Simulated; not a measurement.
# How long does CCSD(T) take for Mg5?

Mg5 has 5 atoms, and is taken here with a charge of −1 and with spin multiplicity 2. A run at the CCSD(T)/def2-SVPD level (105 basis functions) took 71 s, on 4 threads of an Arm Neoverse V2, building on an earlier run.

Neighbour distances: Mg–Mg 3.18 to 3.21 Å. Single points, run with an electronic-structure code. Settings: unrestricted; no search from other starts; started from an earlier run. Each one ran with 4 threads of an Arm Neoverse V2.

| Method | Basis | Energy (hartree) | Correlation energy (hartree) | Wall time | Notes |
| --- | --- | --- | --- | --- | --- |
| PBE | def2-TZVPD (175 functions) | −999.79805 | – | 17 s | also forces |
| r²SCAN | def2-TZVPD (175 functions) | −1000.25632 | – | 27 s |  |
| B3LYP | def2-TZVPD (175 functions) | −1000.49867 | – | 13 s |  |
| PBE0 | def2-TZVPD (175 functions) | −999.88009 | – | 14 s |  |
| r²SCANh | def2-TZVPD (175 functions) | −1000.24494 | – | 33 s |  |
| CCSD(T) | def2-SVPD (105 functions) | −997.91928 | −0.24184 | 71 s | 5 frozen orbitals |

No ratio to PBE/def2-TZVPD is drawn for the higher levels, since the runs differ in settings. The highest filled level lies above zero in at least one run, where the extra charge is then held only by the finite basis. ⟨S²⟩ of the unrestricted determinant reaches 2.14, against 0.75 for a pure spin state. The T1 diagnostic reaches 0.056, so coupled cluster is less dependable here than usual.

The CCSD(T)/def2-SVPD run was launched with `dft run in.yaml --threads 4 --pin off --events-out ev --progress --plain --max-ram 3916MiB`.

Times are wall-clock times, each measured once on a host shared with other jobs, which makes it rough. The program was a development build of December 2026, and later builds may differ in speed. Results belong to these settings; their convergence is not shown here.
